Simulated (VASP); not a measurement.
# ScIr3: results and run times by method

The system is a crystal of composition ScIr3. A relaxation of cell and atoms at the r²SCAN level (4 atoms, 7×7×7 k mesh) needed 2.2 min in VASP, with 1 MPI rank on an Intel Xeon Platinum 8488C (Sapphire Rapids).

Starting cell: 4 atoms, space group Pm-3m, edges of 3.928 Å, angles of 90°, 15.15 Å³ per atom. Relaxations of cell and atoms, computed with VASP 6.6.1. Settings: no spin polarisation.
- LDA (plane waves to 500 eV with PAW (Ir, Sc_sv); 15×15×15 mesh): 9.2 min with 1 MPI rank on an Intel Xeon 6975P-C (Granite Rapids); relaxed volume 14.59 Å³/atom, no gap
- PBE-D3(BJ) (plane waves to 500 eV with PAW (Ir, Sc_sv); 4×4×4 mesh): 30 s with 1 MPI rank on an AMD EPYC 7R13 (Zen 3); relaxed volume 14.88 Å³/atom, no gap
- r²SCAN (plane waves to 600 eV with PAW (Ir, Sc_sv); 7×7×7 mesh): 2.2 min with 1 MPI rank on an Intel Xeon Platinum 8488C (Sapphire Rapids); relaxed volume 15.14 Å³/atom, no gap

No ratio to PBE-D3(BJ) is drawn for r²SCAN, since the runs differ in hardware and settings. A busy host probably lengthened the run of PBE-D3(BJ).

The r²SCAN run was launched with `mpirun -np 1 vasp_std > vasp.out`.

Times are wall-clock times, each measured once on a shared host, where other jobs can slow it. The results hold for the settings shown, and need not be converged.
